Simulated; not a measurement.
# What PBE and MP2 cost for C7H3O7W

C7H3O7W has 18 atoms, and is taken here with a charge of −1 and with spin multiplicity 1. A run at the MP2/def2-SVPD level (360 basis functions) needed 18 s, on 4 threads of an Intel Xeon 6975P-C (Granite Rapids), building on an earlier run.

Neighbour distances include: W–O 2.21 Å, W–C 1.99 to 2.08 Å, C–O 1.17 to 1.30 Å, C–C 1.54 Å. Single points, computed with an electronic-structure code. Settings: no search from other starts; core potential; started from an earlier run. Each run used 4 threads of an Intel Xeon 6975P-C (Granite Rapids).
- PBE-D4 (def2-SVPD, 360 functions): 4.9 s; energy −861.17198 hartree, HOMO–LUMO gap 2.49 eV
- r²SCAN-D4 (def2-SVP, 243 functions; also forces): 5.5 s; energy −861.51508 hartree, HOMO–LUMO gap 2.73 eV
- PBE0-D4 (def2-SVPD, 360 functions): 13 s; energy −861.05419 hartree, HOMO–LUMO gap 4.08 eV
- MP2 (def2-SVPD, 360 functions; 14 frozen orbitals): 18 s; energy −859.56094 hartree, correlation energy −2.71940 hartree

No ratio to PBE-D4/def2-SVPD is drawn for r²SCAN-D4/def2-SVP, PBE0-D4/def2-SVPD or MP2/def2-SVPD, because of different settings or a start from an earlier run.

The MP2/def2-SVPD run was launched with `dft run in.yaml --threads 4 --pin off --events-out ev --progress --plain --max-ram 6963MiB`.

Times are wall-clock times, each measured once on a host shared with other jobs, which makes it rough. The times of the program are those of a development build of December 2026. The results hold for the settings shown, and need not be converged.
